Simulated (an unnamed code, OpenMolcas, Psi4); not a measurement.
# How long does CCSD(T) take for C2H3BFN?

C2H3BFN has 8 atoms, and is taken here with a charge of +1 and with spin multiplicity 2. A run at the CCSD(T)/def2-SVP level (85 basis functions) finished in 92 s in the unnamed code, on 1 thread of an Arm Neoverse V2.

Neighbour distances: B–F 1.31 Å, C–N 1.29 to 1.51 Å, B–C 1.55 to 1.58 Å, C–H 1.09 Å. Single points, computed with the unnamed code. Settings: def2-SVP (85 functions); unrestricted. Each run used 1 thread of an Arm Neoverse V2.

| Method | Energy (hartree) | Correlation energy (hartree) | Wall time | Notes |
| --- | --- | --- | --- | --- |
| BLYP | −256.83920 | – | 9.0 s |  |
| PBE | −256.60689 | – | 9.3 s |  |
| r²SCAN | −256.76247 | – | 20 s |  |
| HF | −255.53228 | – | 3.6 s |  |
| B3LYP | −256.90228 | – | 13 s |  |
| HSE06 | −256.60263 | – | 14 s |  |
| ωB97M-V | −256.81047 | – | 2.0 min |  |
| B2PLYP | −256.65872 | – | 17 s | 5 frozen orbitals |
| MP2 | −256.15721 | −0.62493 | 3.6 s | 5 frozen orbitals |
| RPA@PBE | −256.51256 | −1.04180 | 19 s | 5 frozen orbitals |
| CCSD(T) | −256.23223 | −0.69995 | 92 s | 5 frozen orbitals |

No ratio to PBE is drawn for the higher levels, because of different settings or searches for a lower state. ⟨S²⟩ of the unrestricted determinant reaches 1.00, against 0.75 for a pure spin state. MP2 gives 89 % of the correlation energy of CCSD(T).

The geometry is the same as above. Single points, computed with Psi4 1.11. Settings: def2-SVP (85 functions); unrestricted.

| Method | Energy (hartree) | Correlation energy (hartree) | Notes |
| --- | --- | --- | --- |
| PBE | −256.60689 | – | also forces |
| TPSS | −256.94761 | – |  |
| HF | −255.53228 | – | also forces |
| ωB97X-V | −256.82005 | – |  |
| DSD-PBEP86 | −256.39039 | – | 5 frozen orbitals; density fitting for correlation |
| MP2 | −256.15721 | −0.62493 | 5 frozen orbitals |
| MP3 | −256.18594 | −0.65366 | 5 frozen orbitals |
| CCSD | −256.20944 | −0.67716 | 5 frozen orbitals |

⟨S²⟩ of the unrestricted determinant reaches 1.00, against 0.75 for a pure spin state. MP2 gives 92 % of the correlation energy of CCSD. The T1 diagnostic reaches 0.055, so coupled cluster is less dependable here than usual.

The geometry is the same as above. Single points, run with OpenMolcas 26.06. Settings: def2-SVP (85 functions). Each one ran with 1 thread of an Intel Xeon 6975P-C (Granite Rapids).

| Method | Energy (hartree) | Notes |
| --- | --- | --- |
| PBE | −256.60689 | unrestricted |
| r²SCAN | −256.76247 | unrestricted |
| HF | −255.53228 | unrestricted |
| B3LYP | −256.90228 | unrestricted |
| CCSD(T) | −256.23294 | 5 frozen orbitals; restricted open-shell |

⟨S²⟩ of the unrestricted determinant reaches 1.00, against 0.75 for a pure spin state.

The CCSD(T) (unnamed code) run was launched with `dft run job.yaml --threads 1 --pin off --max-ram 3480MiB --events-out events.jsonl --progress --plain --runs-dir runs`.

Times are wall-clock times, each measured once on a shared host, where other jobs can slow it. The times of the unnamed code are those of a development build of December 2026. Unless noted, its times include a search for a lower state from other starts. The results hold for the settings shown, and need not be converged.
